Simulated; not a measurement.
# SnSi2H8O2: results and run times by method

SnSi2H8O2 (SMILES O[SiH]([SnH3])O[SiH3]) has 13 atoms, and is taken here as neutral and with spin multiplicity 1. A run at the r²SCAN-D4/def2-SVP level (130 basis functions) needed 2.8 s, on 2 threads of an Arm Neoverse V2. Every run below took under ten seconds.

Neighbour distances include: Sn–Si 2.49 Å, Si–O 1.61 to 1.62 Å, Sn–H 1.67 Å, Si–H 1.45 to 1.46 Å. Single points, run with an electronic-structure code. Each one ran with 2 threads of an Arm Neoverse V2.

| Method | Basis | Energy (hartree) | HOMO–LUMO gap (eV) | Wall time | Notes |
| --- | --- | --- | --- | --- | --- |
| r²SCAN-D4 | def2-SVP (130 functions) | −948.27077 | 6.09 | 2.8 s | no search from other starts; core potential |
| HF | STO-3G (63 functions) | −6686.91737 | – | 0.52 s |  |

No ratio is drawn from the two times, since the runs differ in settings.

The r²SCAN-D4/def2-SVP run was launched with `dft run input.yaml --threads 2 --pin off --max-ram 6090MiB --events-out events.jsonl --progress --plain --runs-dir runs`.

Each time is the wall time of a single run on a host shared with other jobs, which makes it rough. The times of the program are those of a development build of December 2026. Unless noted, its times include a search for a lower state from other starts. The results hold for the settings shown, and need not be converged.
